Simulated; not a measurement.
# Timings for CH6O3STi: HF and r²SCAN

CH6O3STi has 12 atoms, and is taken here as neutral and with spin multiplicity 1. A run at the r²SCAN-D4/def2-SVP level (135 basis functions) took 2.0 s, on 2 threads of an Intel Xeon 6975P-C (Granite Rapids).

Neighbour distances include: Ti–S 3.24 Å, Ti–O 1.70 to 1.73 Å, Ti–C 2.08 Å, C–S 1.62 Å. No bond of normal length joins CH4O3STi, H and H, which come within 0.83 Å. Single points, run with an electronic-structure code. Each run used 2 threads of an Intel Xeon 6975P-C (Granite Rapids).
- r²SCAN-D4 (def2-SVP, 135 functions; no search from other starts): 2.0 s; energy −1514.51604 hartree, HOMO–LUMO gap 1.39 eV
- HF (STO-3G, 53 functions): 0.34 s; energy −1495.53325 hartree

No cost ratio is given, since the runs differ in settings.

The r²SCAN-D4/def2-SVP run was launched with `dft run input.yaml --threads 2 --pin off --max-ram 6090MiB --events-out events.jsonl --progress --plain --runs-dir runs`.

Times are wall-clock times, each measured once on a host shared with other jobs, which makes it rough. The times of the program are those of a development build of December 2026. Unless noted, its times include a search for a lower state from other starts. The results hold for the settings shown, and need not be converged.
